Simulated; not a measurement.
# Ti6P2O: results and run times by method

The system is a crystal of composition Ti6P2O. A run at the r²SCAN level (9 atoms, 8×8×4 k mesh) needed 53 s, on 2 threads of an Intel Xeon 6975P-C (Granite Rapids). Every run below took under a minute.

Cell: 9 atoms, space group C2/m, edges of 3.283, 5.187 and 7.696 Å, angles of 91.2°, 90° and 108.4°, 13.81 Å³ per atom. Single points with forces, stress, Bader charges and fields on a grid, computed with an electronic-structure code. Settings: plane waves to 500 eV with PAW; an 8×8×4 k mesh; no spin polarisation. Each run used 2 threads of an Intel Xeon 6975P-C (Granite Rapids).

| Method | Gap (eV) | Pressure (GPa) | Largest force (eV/Å) | Wall time |
| --- | --- | --- | --- | --- |
| PBEsol | none | −4.5 | 0.221 | 39 s |
| r²SCAN | none | −0.4 | 0.088 | 53 s |

No cost ratio is given, since the runs differ in settings.

The r²SCAN run was launched with `dft run input.yaml --threads 2 --pin off --max-ram 4096MiB --backend cpu --events-out ev --progress --plain --runs-dir out`.

Each time is the wall time of a single run on a shared host, where other jobs can slow it. The program was a development build of December 2026, and later builds may differ in speed. Results belong to these settings; their convergence is not shown here.
